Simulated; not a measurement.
# Hf32H2O62 at 2 levels of theory: results, times and hardware

The system is a supercell of composition Hf32H2O62 with a charge of +1 per cell. A run at the HSE06 level (96 atoms, 1×1×1 shifted k mesh) needed 1.7 min, on one NVIDIA GB200 GPU and 8 threads of an Arm Neoverse V2. Every run below took under five minutes.

Cell: 96 atoms, edges of 10.457, 10.035 and 10.083 Å, angles of 90°, 11.02 Å³ per atom. Single point with forces, populations and analysis of states, run with an electronic-structure code. Settings: plane waves to 420 eV with PAW; a 1×1×1 shifted k mesh; spin-polarised; symmetry off. HSE06 took 1.7 min on one NVIDIA GB200 GPU and 8 threads of an Arm Neoverse V2. Result: gap 1.28 eV, largest force 0.169 eV/Å, net moment 1.00 μB.

Starting cell: 96 atoms, edges of 10.457, 10.035 and 10.083 Å, angles of 90°, 11.02 Å³ per atom. Its atoms' positions may differ from those above. Relaxation of the atoms, run with an electronic-structure code. Further output: populations. Settings: plane waves to 420 eV with PAW; a 1×1×1 shifted k mesh; spin-polarised; symmetry off. PBEsol took 14 s on one NVIDIA GB200 GPU and 8 threads of an Arm Neoverse V2. Result: gap 0.44 eV, net moment 1.00 μB.

The HSE06 run was launched with `dft run in.yaml --threads 8 --pin off --max-ram 118750MiB --runs-dir r --events-out ev --progress --plain --backend cuda --devices 0, --max-vram 170GiB`.

Times are wall-clock times, each measured once on a shared host, where other jobs can slow it. Other jobs may have used the GPU too. The program was a development build of December 2026, and later builds may differ in speed. With spin, its times can include a search for a lower state. Gaps lie between the cell's highest filled and lowest empty level on the k mesh. The results hold for the settings shown, and need not be converged.
